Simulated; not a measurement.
# How long does r²SCAN take for SiNH2OF2?

SiNH2OF2 (SMILES [OH2+]N=[Si](F)F) has 7 atoms, and is taken here with a charge of +1 and with spin multiplicity 1. A run at the r²SCAN-D4/def2-SVP level (84 basis functions) needed 1.9 s, on 1 thread of an Intel Xeon Platinum 8259CL (Cascade Lake). Every run below took under ten seconds.

Neighbour distances: Si–F 1.55 to 1.56 Å, Si–N 1.63 Å, N–O 1.46 Å, O–H 0.99 Å. Single points, computed with an electronic-structure code. Hardware for each run: 1 thread of an Intel Xeon Platinum 8259CL (Cascade Lake).

| Method | Basis | Energy (hartree) | HOMO–LUMO gap (eV) | Wall time | Notes |
| --- | --- | --- | --- | --- | --- |
| r²SCAN-D4 | def2-SVP (84 functions) | −619.51650 | 5.19 | 1.9 s | no search from other starts |
| HF | STO-3G (31 functions) | −610.14111 | – | 0.36 s |  |

No cost ratio is given, since the runs differ in settings.

The r²SCAN-D4/def2-SVP run was launched with `dft run input.yaml --threads 1 --pin off --max-ram 2610MiB --events-out events.jsonl --progress --plain --runs-dir runs`.

Each time is the wall time of a single run on a shared host, where other jobs can slow it. The times of the program are those of a development build of December 2026. Unless noted, its times include a search for a lower state from other starts. Results belong to these settings; their convergence is not shown here.
